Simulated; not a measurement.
# How long does CCSD(T) take for InAlH2F2?

InAlH2F2 has 6 atoms, and is taken here as neutral and with spin multiplicity 1. A run at the CCSD(T)/def2-TZVP level (161 basis functions) needed 44 s, on 2 threads of an Intel Xeon Platinum 8259CL (Cascade Lake). Every run below took under a minute.

Neighbour distances: In–Al 2.77 Å, Al–F 1.66 to 1.73 Å, Al–H 1.66 Å. Single points, computed with an electronic-structure code. Settings: core potential. Each run used 2 threads of an Intel Xeon Platinum 8259CL (Cascade Lake).

| Method | Basis | Energy (hartree) | Correlation energy (hartree) | HOMO–LUMO gap (eV) | Dipole (D) | Wall time | Notes |
| --- | --- | --- | --- | --- | --- | --- | --- |
| PBE0 | def2-TZVPD (197 functions) | −633.42103 | – | 6.23 | 4.85 | 7.2 s | also forces |
| CCSD(T) | def2-TZVP (161 functions) | −632.33887 | −0.89540 | – | – | 44 s | 11 frozen orbitals |

No ratio is drawn from the two times, since the runs differ in settings.

Another geometry was used too. Neighbour distances: In–Al 3.03 Å, Al–F 1.74 Å, Al–H 1.52 to 1.60 Å. Single point, computed with an electronic-structure code. Settings: def2-SVP (82 functions); no search from other starts; core potential. r²SCAN-D4 took 1.4 s on 2 threads of an Intel Xeon Platinum 8259CL (Cascade Lake). Result: energy −633.34821 hartree, HOMO–LUMO gap 4.03 eV.

The CCSD(T)/def2-TZVP run was launched with `dft run input.yaml --threads 2 --pin off --max-ram 4350MiB --events-out events.jsonl --progress --plain --runs-dir runs`.

Each time is the wall time of a single run on a host shared with other jobs, which makes it rough. The program was a development build of December 2026, and later builds may differ in speed. Unless noted, its times include a search for a lower state from other starts. Results belong to these settings; their convergence is not shown here.
